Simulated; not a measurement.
# The cost of calculations on C5H7B

C5H7B (SMILES BC(C)=CC#C) has 13 atoms, and is taken here as neutral and with spin multiplicity 1. A run at the CCSD(T)/def2-SVP level (119 basis functions) finished in 17 s, on 2 threads of an Intel Xeon at 2.7 GHz.

Neighbour distances: C–C 1.22 to 1.50 Å, B–C 1.55 Å, C–H 1.07 to 1.10 Å, B–H 1.21 Å. Single points, computed with an electronic-structure code. Hardware for each run: 2 threads of an Intel Xeon at 2.7 GHz.

| Method | Basis | Energy (hartree) | Correlation energy (hartree) | Wall time | Notes |
| --- | --- | --- | --- | --- | --- |
| MP2 | def2-TZVPP (284 functions) | −218.97392 | −0.89512 | 13 s | 6 frozen orbitals |
| CCSD(T) | def2-SVP (119 functions) | −218.66610 | −0.82648 | 17 s | 6 frozen orbitals |

No ratio is drawn from the two times, since the runs differ in settings.

Another geometry was used too. Neighbour distances: C–C 1.20 to 1.51 Å, B–C 1.54 Å, C–H 1.05 to 1.09 Å, B–H 1.17 Å. Single point, computed with an electronic-structure code. Settings: def2-SVP (119 functions); no search from other starts. r²SCAN-D4 took 2.4 s on 2 threads of an Intel Xeon at 2.7 GHz. Result: energy −219.17745 hartree.

The CCSD(T)/def2-SVP run was launched with `dft run input.yaml --threads 2 --pin off --max-ram 4350MiB --events-out events.jsonl --progress --plain --runs-dir runs`.

Each time is the wall time of a single run on a host shared with other jobs, which makes it rough. The times of the program are those of a development build of December 2026. Unless noted, its times include a search for a lower state from other starts. The results hold for the settings shown, and need not be converged.
